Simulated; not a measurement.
CH4AlBO: results and run times by method

CH4AlBO has 8 atoms, and is taken here as neutral and with spin multiplicity 1. A run at the CCSD(T)/def2-TZVPP level (191 basis functions) took 41 s, on 2 threads of an Arm Neoverse V2.

Neighbour distances include: Al–C 2.14 Å, Al–B 2.21 Å, C–O 1.32 Å, B–C 1.33 Å. Single points, computed with an electronic-structure code. Settings: def2-TZVPP (191 functions). Each one ran with 2 threads of an Arm Neoverse V2.

Method     Energy (hartree)  Correlation energy (hartree)  HOMO–LUMO gap (eV)  Wall time  Notes
PBE-D4     −382.68406        –                             –                   1.9 s
r²SCAN-D4  −382.88418        –                             –                   4.1 s
B3LYP-D4   −383.02904        –                             –                   2.7 s
PBE0-D4    −382.71158        –                             5.65                2.6 s
ωB97M-V    −382.91635        –                             –                   8.5 s
CCSD(T)    −382.26411        −0.63819                      –                   41 s       8 frozen orbitals

On like hardware and at like settings, r²SCAN-D4 took about 2.2 times as long as PBE-D4, ωB97M-V about 4.5 times and CCSD(T) about 22 times.

The CCSD(T) run was launched with:
    dft run in.yaml --threads 2 --pin off --events-out ev --progress --plain --max-ram 4352MiB

Each time is the wall time of a single run on a host shared with other jobs, which makes it rough. The times of the program are those of a development build of December 2026. Unless noted, its times include a search for a lower state from other starts. Results belong to these settings; their convergence is not shown here.
